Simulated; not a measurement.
# HfH4Se2O2: results and run times by method

HfH4Se2O2 has 9 atoms, and is taken here with a charge of +1 and with spin multiplicity 2. A run at the PBE0/def2-SVPD level (195 basis functions) finished in 27 s, on 2 threads of an Arm Neoverse V1. Every run below took under a minute.

Neighbour distances: Hf–Se 2.59 Å, Hf–O 1.90 to 1.91 Å, Se–H 1.47 Å, O–H 0.96 Å. Single point, computed with an electronic-structure code. Settings: def2-SVPD (195 functions); unrestricted; core potential. PBE0 took 27 s on 2 threads of an Arm Neoverse V1. Result: energy −5002.47530 hartree.

Another geometry was used too. Neighbour distances: Hf–Se 2.59 to 2.63 Å, Hf–O 1.81 to 1.86 Å, Se–H 1.47 to 1.51 Å, O–H 0.96 to 1.03 Å. The geometry need not be a minimum. Single point, run with an electronic-structure code. Settings: def2-SVP (144 functions); unrestricted; core potential. r²SCAN0-D4 took 12 s on 4 threads of an Arm Neoverse V2. Result: energy −5003.04025 hartree.

The PBE0/def2-SVPD run was launched with `dft run input.yaml --threads 2 --pin off --max-ram 6090MiB --events-out events.jsonl --progress --plain --runs-dir runs`.

Each time is the wall time of a single run on a host shared with other jobs, which makes it rough. The program was a development build of December 2026, and later builds may differ in speed. Unless noted, its times include a search for a lower state from other starts. The results hold for the settings shown, and need not be converged.
